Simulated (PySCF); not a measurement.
# C8H5F: results and run times by method

C8H5F (SMILES C#CC=C(F)C#CC=C) has 14 atoms, and is taken here as neutral and with spin multiplicity 1. An NMR calculation at the PBE0/def2-SVPD level (223 basis functions) finished in 44 s in PySCF, on 1 thread of an Arm Neoverse N1.

Neighbour distances: C–F 1.35 Å, C–C 1.20 to 1.40 Å, C–H 1.05 to 1.08 Å. NMR calculations, computed with PySCF 2.14.0 (with in-house routines). Settings: density fitting. Each one ran with 1 thread of an Arm Neoverse N1.

| Method | Basis | Mean C shielding (ppm) | Mean H shielding (ppm) | HOMO–LUMO gap (eV) | Wall time | Notes |
| --- | --- | --- | --- | --- | --- | --- |
| PW91 | def2-SVPD (223 functions) | 85.4 | 26.03 | 2.74 | 44 s | continuum solvent, chloroform; also field gradients and a triplet excitation |
| PBE0 | def2-SVPD (223 functions) | 89.0 | 26.35 | 4.39 | 44 s |  |
| WP04 | pcSseg-1 (178 functions) | 63.4 | 26.78 | 3.57 | 31 s |  |

No ratio to PW91/def2-SVPD is drawn for PBE0/def2-SVPD or WP04/pcSseg-1, since the runs differ in settings.

Times are wall-clock times, each measured once on a host shared with other jobs, which makes it rough. The results hold for the settings shown, and need not be converged.
